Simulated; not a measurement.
The cost of calculations on BHOBr

BHOBr has 4 atoms, and is taken here with a charge of −1 and with spin multiplicity 1. A run at the CCSD(T)/def2-TZVPPD level (151 basis functions) took 25 s, on 2 threads of an Intel Xeon at 2.5 GHz.

Neighbour distances: B–O 1.23 Å, Br–H 1.48 Å. No bond of normal length joins BO and HBr, which come within 2.95 Å. Single points, computed with an electronic-structure code. Settings: def2-TZVPPD (151 functions). Each run used 2 threads of an Intel Xeon at 2.5 GHz.

Method     Energy (hartree)  Correlation energy (hartree)  HOMO–LUMO gap (eV)  Wall time  Notes
PBE-D4     −2674.42610       –                             –                   2.5 s
r²SCAN-D4  −2674.85372       –                             –                   4.3 s
B3LYP-D4   −2674.96865       –                             –                   4.2 s
PBE0-D4    −2674.50843       –                             3.81                3.3 s
ωB97M-V    −2674.74977       –                             –                   11 s
CCSD(T)    −2673.28158       −0.67065                      –                   25 s       11 frozen orbitals

At the same numerical settings on the same kind of machine, r²SCAN-D4 took about 1.7 times as long as PBE-D4, ωB97M-V about 4.4 times and CCSD(T) about 9.7 times.

The CCSD(T) run was launched with:
    dft run in.yaml --threads 2 --pin off --events-out ev --progress --plain --max-ram 4352MiB

Times are wall-clock times, each measured once on a shared host, where other jobs can slow it. The times of the program are those of a development build of December 2026. Unless noted, its times include a search for a lower state from other starts. Results belong to these settings; their convergence is not shown here.
